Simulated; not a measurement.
# The cost of calculations on CoCd31S32

The system is a supercell of composition CoCd31S32 with a charge of +1 per cell. A run at the HSE06 level (64 atoms, 1×1×1 shifted k mesh) needed 2.8 min, on one NVIDIA GB200 GPU and 8 threads of an Arm Neoverse V2. Every run below took under five minutes.

Cell: 64 atoms, edges of 11.649 Å, angles of 90°, 24.70 Å³ per atom. Single point with forces, populations and analysis of states, run with an electronic-structure code. Settings: plane waves to 420 eV with PAW; a 1×1×1 shifted k mesh; no spin polarisation; symmetry off. HSE06 took 2.8 min on one NVIDIA GB200 GPU and 8 threads of an Arm Neoverse V2. Result: gap 1.59 eV, largest force 0.552 eV/Å.

The forces show that the atoms are well away from equilibrium.

Starting cell: 64 atoms, edges of 11.649 Å, angles of 90°, 24.70 Å³ per atom. Its atoms' positions may differ from those above. Relaxation of the atoms, computed with an electronic-structure code. Further output: populations. Settings: plane waves to 420 eV with PAW; a 1×1×1 shifted k mesh; spin-polarised; symmetry off. PBEsol took 11 s on one NVIDIA GB200 GPU and 8 threads of an Arm Neoverse V2. Result: no gap, net moment 4.00 μB.

The HSE06 run was launched with `dft run in.yaml --threads 8 --pin off --max-ram 118750MiB --runs-dir r --events-out ev --progress --plain --backend cuda --devices 0, --max-vram 170GiB`.

Each time is the wall time of a single run on a host shared with other jobs, which makes it rough. Other jobs may have used the GPU too. The times of the program are those of a development build of December 2026. With spin, its times can include a search for a lower state. Gaps lie between the cell's highest filled and lowest empty level on the k mesh. The 1×1×1 mesh is coarse, and a denser one would cost more. The results hold for the settings shown, and need not be converged.
